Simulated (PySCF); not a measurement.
# The cost of calculations on C4H8N3

C4H8N3 (SMILES CC[n+]1cn[nH]c1) has 15 atoms, and is taken here with a charge of +1 and with spin multiplicity 1. An NMR calculation at the HSE06/pcSseg-1 level (159 basis functions) finished in 25 s in PySCF, on 1 thread of an Arm Neoverse V1. Every run below took under a minute.

Neighbour distances include: N–N 1.33 Å, C–N 1.30 to 1.45 Å, C–C 1.53 Å, N–H 1.01 Å. NMR calculations, computed with PySCF 2.14.0 (with in-house routines). Settings: pcSseg-1 (159 functions); density fitting. Each run used 1 thread of an Arm Neoverse V1.
- HSE06 (continuum solvent, dimethylsulfoxide): 25 s; mean C shielding 94.1 ppm, mean H shielding 26.23 ppm, HOMO–LUMO gap 7.31 eV
- PBE0 (also field gradients): 20 s; mean C shielding 95.6 ppm, mean H shielding 26.27 ppm, HOMO–LUMO gap 7.92 eV

No ratio is drawn from the two times, since the runs differ in settings.

Each time is the wall time of a single run on a host shared with other jobs, which makes it rough. Results belong to these settings; their convergence is not shown here.
